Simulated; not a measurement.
# What PBE and CCSDT(Q) cost for WF2

WF2 has 3 atoms, and is taken here with a charge of +1 and with spin multiplicity 8, which need not be its ground state. A run at the CCSDT(Q)/def2-SVP level (60 basis functions) finished in 26 s, on one NVIDIA H100 GPU and 2 threads of an AMD EPYC 7R13 (Zen 3). Every run below took under a minute.

Neighbour distances: W–F 2.11 Å. Single points, computed with an electronic-structure code. Settings: def2-SVP (60 functions); unrestricted; core potential.

| Method | Energy (hartree) | Correlation energy (hartree) | Wall time | Hardware | Notes |
| --- | --- | --- | --- | --- | --- |
| PBE | −265.78322 | – | 18 s | 1 thread, AMD EPYC 7R13 (Zen 3) |  |
| r²SCAN | −265.91365 | – | 35 s | 1 thread, AMD EPYC 7R13 (Zen 3) |  |
| HF | −264.65940 | – | 3.5 s | 1 thread, AMD EPYC 7R13 (Zen 3) |  |
| B3LYP | −265.96399 | – | 9.5 s | 1 thread, AMD EPYC 7R13 (Zen 3) |  |
| PBE0 | −265.76144 | – | 9.5 s | 1 thread, AMD EPYC 7R13 (Zen 3) |  |
| ωB97M-V | −265.80893 | – | 29 s | 1 thread, AMD EPYC 7R13 (Zen 3) |  |
| B2PLYP | −265.60513 | – | 13 s | 1 thread, AMD EPYC 7R13 (Zen 3) | 6 frozen orbitals |
| RPA@PBE | −265.21430 | −0.58836 | 21 s | 1 thread, AMD EPYC 7R13 (Zen 3) | 6 frozen orbitals |
| CCSD(T) | −265.01994 | −0.36055 | 25 s | 1 thread, AMD EPYC 7R13 (Zen 3) | 6 frozen orbitals |
| CCSDT(Q) | −265.02066 | −0.36125 | 26 s | 1 × NVIDIA H100 + 2 threads, AMD EPYC 7R13 (Zen 3) | 6 frozen orbitals |

No ratio to PBE is drawn for the higher levels, because of different hardware or searches for a lower state. CCSDT(Q) lies 0.72 millihartree below CCSD(T).

The CCSDT(Q) run was launched with `dft run in.yaml --threads 2 --pin off --events-out ev --progress --plain --max-ram 24576MiB --backend cuda --devices 0, --max-vram 18GiB`.

Each time is the wall time of a single run on a host shared with other jobs, which makes it rough. Other jobs may have used the GPU too. The program was a development build of December 2026, and later builds may differ in speed. Unless noted, its times include a search for a lower state from other starts. Results belong to these settings; their convergence is not shown here.
